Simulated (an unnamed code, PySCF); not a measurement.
# What r²SCAN and CCSD(T) cost for C4H10N2

C4H10N2 (SMILES CNN=C(C)C) has 16 atoms, and is taken here as neutral and with spin multiplicity 1. A run at the CCSD(T)/def2-SVP level (134 basis functions) needed 19 s in the unnamed code, on 4 threads of an Arm Neoverse V1.

Neighbour distances include: N–N 1.35 Å, C–N 1.30 to 1.45 Å, C–C 1.50 to 1.51 Å, N–H 1.03 Å. Single points, run with the unnamed code. Hardware for each run: 4 threads of an Arm Neoverse V1.
- MP2 (def2-TZVPP, 326 functions; 6 frozen orbitals): 6.9 s; energy −267.34744 hartree, correlation energy −1.10868 hartree
- CCSD(T) (def2-SVP, 134 functions; 6 frozen orbitals): 19 s; energy −266.94534 hartree, correlation energy −1.00253 hartree

No ratio is drawn from the two times, since the runs differ in settings.

Another geometry was used too. Neighbour distances include: N–N 1.35 Å, C–N 1.28 to 1.44 Å, C–C 1.50 Å, N–H 1.02 Å. Single point, run with PySCF 2.14.0 (with in-house routines). Settings: ma-def2-TZVP (270 functions); density fitting; ωB97X-D3(BJ). Result: energy −268.13432 hartree, HOMO–LUMO gap 9.21 eV, dipole 1.94 D.

Another geometry was used too. Neighbour distances include: N–N 1.35 Å, C–N 1.27 to 1.44 Å, C–C 1.50 to 1.51 Å, N–H 1.02 Å. Single point, run with the unnamed code. Settings: def2-SVP (134 functions); no search from other starts. r²SCAN-D4 took 1.7 s on 4 threads of an Arm Neoverse V1. Result: energy −267.54825 hartree.

The CCSD(T)/def2-SVP run was launched with `dft run input.yaml --threads 4 --pin off --max-ram 7830MiB --events-out events.jsonl --progress --plain --runs-dir runs`.

Each time is the wall time of a single run on a shared host, where other jobs can slow it. The times of the unnamed code are those of a development build of December 2026. Unless noted, its times include a search for a lower state from other starts. Results belong to these settings; their convergence is not shown here.
